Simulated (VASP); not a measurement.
Timings for LiFeN: PBE and r²SCAN

The system is a crystal of composition LiFeN. A run at the r²SCAN level (3 atoms, 8×8×6 k mesh) finished in 14 min in VASP, with 1 MPI rank on an AMD EPYC (Zen 5).

Cell: 3 atoms, space group P-6m2, edges of 3.101, 3.101 and 4.145 Å, angles of 90°, 90° and 120°, 11.50 Å³ per atom. Single points with forces, stress and populations, run with VASP 6.6.1. Settings: spin-polarised.

Method  Basis                          k mesh   Gap (eV)  Pressure (GPa)  Net moment (μB)  Wall time  Hardware
PBE     PAW (Fe_sv, Li_sv, N), 880 eV  10×10×7  none      −1.5            0.11             4.9 min    1 MPI rank, Intel Xeon Platinum 8259CL (Cascade Lake)
r²SCAN  PAW (Fe, Li_sv, N), 830 eV     8×8×6    none      0.0             1.02             14 min     1 MPI rank, AMD EPYC (Zen 5)

No ratio is drawn from the two times, since the runs differ in hardware and settings. The time of r²SCAN includes a first step with PBE, which took 2.8 min.

Each step of the r²SCAN run was launched with:
    mpirun -np 1 vasp_std > vasp.out

Each time is the wall time of a single run on a host shared with other jobs, which makes it rough. Results belong to these settings; their convergence is not shown here.
